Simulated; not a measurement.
# The cost of calculations on C6H18ClN3Zr

C6H18ClN3Zr has 29 atoms, and is taken here as neutral and with spin multiplicity 1. A run at the CCSD(T)/def2-TZVPP level (629 basis functions) took 2.1 min, on one NVIDIA H100 GPU and 11 threads of an AMD EPYC 7R13 (Zen 3). Every run below took under five minutes.

Neighbour distances include: Zr–Cl 2.42 Å, Zr–N 2.02 Å, Zr–C 2.91 to 2.92 Å, C–N 1.44 Å. Single points, computed with an electronic-structure code. Settings: core potential. Hardware for each run: one NVIDIA H100 GPU and 11 threads of an AMD EPYC 7R13 (Zen 3).

| Method | Basis | Energy (hartree) | Correlation energy (hartree) | HOMO–LUMO gap (eV) | Dipole (D) | Wall time | Notes |
| --- | --- | --- | --- | --- | --- | --- | --- |
| BLYP-D4 | def2-TZVPP (629 functions) | −911.15388 | – | 4.18 | – | 4.8 s |  |
| revPBE-D4 | def2-TZVPP (629 functions) | −911.23104 | – | 4.19 | – | 3.3 s |  |
| B97M-V | def2-TZVPP (629 functions) | −911.20286 | – | 4.68 | – | 5.5 s |  |
| r²SCAN-D4 | def2-TZVPP (629 functions) | −911.08983 | – | 4.58 | 3.31 | 3.9 s | also forces |
| HSE06-D4 | def2-TZVPP (629 functions) | −910.66492 | – | 5.49 | – | 3.3 s |  |
| LC-ωPBE | def2-TZVPP (629 functions) | −910.96107 | – | 11.01 | – | 3.6 s |  |
| PBE0-D4 | def2-TZVPP (629 functions) | −910.69885 | – | 6.27 | – | 4.9 s |  |
| B2PLYP | def2-TZVPP (629 functions) | −910.75192 | – | – | – | 5.5 s | 14 frozen orbitals |
| MP2 | def2-QZVPP (1204 functions) | −909.86149 | −2.43533 | – | – | 9.0 s | 14 frozen orbitals |
| RPA@PBE | def2-TZVPP (629 functions) | −910.90364 | −3.65269 | – | – | 7.0 s | 14 frozen orbitals |
| CCSD(T) | def2-TZVPP (629 functions) | −909.83665 | −2.44632 | – | – | 2.1 min | 14 frozen orbitals |

No ratio to BLYP-D4/def2-TZVPP is drawn for the higher levels, because of different settings or a GPU on a shared host.

The CCSD(T)/def2-TZVPP run was launched with `dft run in.yaml --threads 11 --pin off --events-out ev --progress --plain --max-ram 174080MiB --backend cuda --devices 0, --max-vram 75GiB`.

Each time is the wall time of a single run on a shared host, where other jobs can slow it. The program was a development build of December 2026, and later builds may differ in speed. Unless noted, its times include a search for a lower state from other starts. Results belong to these settings; their convergence is not shown here.
